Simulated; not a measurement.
# How long does PBE0 take for BSiNH4SO?

BSiNH4SO (SMILES N[Si]1(S)BO1) has 9 atoms, and is taken here as neutral and with spin multiplicity 1. A geometry optimisation at the PBE0-D4/def2-SVP level (98 basis functions) finished in 80 s, on 2 threads of an AMD EPYC 9R14 (Zen 4). Every run below took under five minutes.

Neighbour distances at the start include: Si–S 2.13 Å, Si–O 1.68 Å, Si–N 1.77 Å, B–Si 1.92 Å. Geometry optimisations, computed with an electronic-structure code. Settings: def2-SVP (98 functions).
- BLYP: 16 s on 2 threads of an Intel Xeon Platinum 8488C (Sapphire Rapids); energy −844.60484 hartree, dipole 2.35 D
- PBE0-D4 (unrestricted): 80 s on 2 threads of an AMD EPYC 9R14 (Zen 4); energy −844.23037 hartree, dipole 1.64 D

No ratio is drawn from the two times, since the runs differ in hardware and settings.

The PBE0-D4 run was launched with `dft run input.yaml --threads 2 --pin off --max-ram 3072MiB --backend cpu --events-out ev --progress --plain --runs-dir out`.

Times are wall-clock times, each measured once on a shared host, where other jobs can slow it. The times of the program are those of a development build of December 2026. Unless noted, its times include a search for a lower state from other starts. Results belong to these settings; their convergence is not shown here.
